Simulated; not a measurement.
# What PBE and CCSDT(Q) cost for CGeO

CGeO has 3 atoms, and is taken here as neutral and with spin multiplicity 5, which need not be its ground state. A run at the CCSDT(Q)/cc-pVDZ level (55 basis functions) finished in 42 s, on 1 thread of an Arm Neoverse V2. Every run below took under a minute.

Neighbour distances: Ge–C 1.92 Å, C–O 1.15 Å. Single points, computed with an electronic-structure code.

| Method | Basis | Energy (hartree) | Correlation energy (hartree) | Dipole (D) | Wall time | Hardware | Notes |
| --- | --- | --- | --- | --- | --- | --- | --- |
| BLYP | cc-pVDZ (55 functions) | −2190.07821 | – | – | 7.0 s | 1 thread, Arm Neoverse V2 | unrestricted |
| PBE | cc-pVDZ (55 functions) | −2189.60580 | – | – | 7.5 s | 1 thread, Arm Neoverse V2 | unrestricted |
| r²SCAN | cc-pVDZ (55 functions) | −2189.97889 | – | 2.80 | 9.0 s | 1 thread, Arm Neoverse V2 | unrestricted; also forces |
| HF | cc-pVDZ (55 functions) | −2187.87666 | – | – | 1.4 s | 1 thread, Arm Neoverse V2 | unrestricted |
| B3LYP | cc-pVDZ (55 functions) | −2190.07932 | – | – | 2.2 s | 1 thread, Arm Neoverse V2 | unrestricted |
| HSE06 | cc-pVDZ (55 functions) | −2189.65456 | – | – | 3.0 s | 1 thread, Arm Neoverse V2 | unrestricted |
| PBE0 | cc-pVDZ (55 functions) | −2189.65827 | – | 2.79 | 2.3 s | 1 thread, Arm Neoverse V2 | unrestricted; also forces |
| B2PLYP | cc-pVDZ (55 functions) | −2189.52544 | – | – | 4.6 s | 1 thread, Arm Neoverse V2 | 16 frozen orbitals; unrestricted |
| MP2 | STO-3G (28 functions) | −2162.86086 | −0.10811 | – | 0.42 s | 1 thread, Arm Neoverse V2 | no frozen orbitals; unrestricted |
| RPA@PBE | cc-pVDZ (55 functions) | −2188.34844 | −0.51985 | – | 10 s | 1 thread, Arm Neoverse V2 | 16 frozen orbitals; unrestricted |
| CCSD(T) | cc-pVDZ (55 functions) | −2188.21941 | −0.34275 | – | 14 s | 1 thread, Arm Neoverse V2 | 16 frozen orbitals; unrestricted; also forces |
| CCSD(T) | def2-TZVPP (110 functions) | −2188.37470 | −0.43244 | – | 11 s | 1 × NVIDIA H100 + 2 threads, AMD EPYC 7R13 (Zen 3) | 16 frozen orbitals; restricted open-shell |
| CCSDT(Q) | cc-pVDZ (55 functions) | −2188.22164 | −0.34498 | – | 42 s | 1 thread, Arm Neoverse V2 | 16 frozen orbitals; unrestricted |

No ratio to PBE/cc-pVDZ is drawn for the higher levels, because of different hardware or settings or searches for a lower state. CCSDT(Q)/cc-pVDZ lies 2.23 millihartree below CCSD(T)/cc-pVDZ.

The CCSDT(Q)/cc-pVDZ run was launched with `dft run in.yaml --threads 1 --pin off --events-out ev --progress --plain --max-ram 2393MiB`.

Each time is the wall time of a single run on a shared host, where other jobs can slow it. Other jobs may have used the GPU too. The program was a development build of December 2026, and later builds may differ in speed. Unless noted, its times include a search for a lower state from other starts. The results hold for the settings shown, and need not be converged.
